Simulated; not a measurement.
# How long does PBE0 take for Ca20?

Ca20 has 20 atoms, and is taken here with a charge of −1 and with spin multiplicity 2. A run at the PBE0/def2-TZVP level (720 basis functions) needed 1.7 min, on one NVIDIA H100 GPU and 2 threads of an AMD EPYC 7R13 (Zen 3), building on an earlier run. Every run below took under five minutes.

Neighbour distances: Ca–Ca 3.77 to 3.88 Å. Single points, computed with an electronic-structure code. Settings: unrestricted; no search from other starts. Each one ran with one NVIDIA H100 GPU and 2 threads of an AMD EPYC 7R13 (Zen 3).
- PBE (def2-TZVP, 720 functions; density fitting; started from an earlier run; also forces): 46 s; energy −13547.42669 hartree
- B97M-V (def2-TZVP, 720 functions; density fitting; started from an earlier run): 2.8 min; energy −13548.43997 hartree
- r²SCAN (def2-TZVP, 720 functions; density fitting; started from an earlier run): 1.8 min; energy −13551.03140 hartree
- HF (STO-3G, 260 functions): 26 s; energy −13399.85666 hartree
- PBE0 (def2-TZVP, 720 functions; density fitting; started from an earlier run): 1.7 min; energy −13548.27699 hartree

No ratio to PBE/def2-TZVP is drawn for B97M-V/def2-TZVP, r²SCAN/def2-TZVP or PBE0/def2-TZVP, since the runs differ in settings. The highest filled level lies above zero in at least one run, where the extra charge is then held only by the finite basis. ⟨S²⟩ of the unrestricted determinant reaches 4.22, against 0.75 for a pure spin state.

The PBE0/def2-TZVP run was launched with `dft run in.yaml --threads 2 --pin off --events-out ev --progress --plain --max-ram 32768MiB --backend cuda --devices 0, --max-vram 18GiB`.

Each time is the wall time of a single run on a shared host, where other jobs can slow it. Other jobs may have used the GPU too. The program was a development build of December 2026, and later builds may differ in speed. Results belong to these settings; their convergence is not shown here.
